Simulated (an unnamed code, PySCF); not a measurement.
# C4H4ClNO: results and run times by method

C4H4ClNO (SMILES Cc1cc(Cl)no1) has 11 atoms, and is taken here as neutral and with spin multiplicity 1.

Neighbour distances include: C–Cl 1.69 Å, N–O 1.35 Å, C–O 1.34 Å, C–N 1.31 Å. Single points, computed with the unnamed code. Each one ran with 2 threads of an Intel Xeon at 2.7 GHz.

| Method | Basis | Energy (hartree) | Wall time | Notes |
| --- | --- | --- | --- | --- |
| r²SCAN-D4 | def2-SVP (122 functions) | −744.41463 | 1.9 s | no search from other starts |
| HF | STO-3G (43 functions) | −734.07289 | 0.43 s |  |

No ratio is drawn from the two times, since the runs differ in settings.

Neighbour distances include: C–Cl 1.69 Å, N–O 1.35 Å, C–O 1.34 Å, C–N 1.31 Å. TDDFT calculation with polarisability, run with PySCF 2.14.0 (with in-house routines). Settings: def2-SVPD (182 functions); density fitting; PBE0 (6 singlets and 2 triplets). Result: lowest singlet excitation 6.46 eV, HOMO–LUMO gap 7.08 eV.

The r²SCAN-D4/def2-SVP run was launched with `dft run input.yaml --threads 2 --pin off --max-ram 4350MiB --events-out events.jsonl --progress --plain --runs-dir runs`.

Each time is the wall time of a single run on a shared host, where other jobs can slow it. The unnamed code was a development build of December 2026, and later builds may differ in speed. Unless noted, its times include a search for a lower state from other starts. Results belong to these settings; their convergence is not shown here.
